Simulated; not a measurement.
# What HF and r²SCAN cost for C3H8FSi

C3H8FSi (SMILES CCC[SiH+]F) has 13 atoms, and is taken here with a charge of +1 and with spin multiplicity 1. A run at the r²SCAN-D4/def2-SVP level (114 basis functions) took 2.2 s, on 2 threads of an Arm Neoverse V1. Every run below took under ten seconds.

Neighbour distances include: Si–F 1.58 Å, Si–C 1.87 Å, C–C 1.52 to 1.55 Å, Si–H 1.44 Å. Single points, run with an electronic-structure code. Each run used 2 threads of an Arm Neoverse V1.

| Method | Basis | Energy (hartree) | Wall time | Notes |
| --- | --- | --- | --- | --- |
| r²SCAN-D4 | def2-SVP (114 functions) | −507.80510 | 2.2 s | no search from other starts |
| HF | STO-3G (37 functions) | −500.34245 | 0.16 s |  |

No ratio is drawn from the two times, since the runs differ in settings.

The r²SCAN-D4/def2-SVP run was launched with `dft run input.yaml --threads 2 --pin off --max-ram 4350MiB --events-out events.jsonl --progress --plain --runs-dir runs`.

Each time is the wall time of a single run on a shared host, where other jobs can slow it. The times of the program are those of a development build of December 2026. Unless noted, its times include a search for a lower state from other starts. Results belong to these settings; their convergence is not shown here.
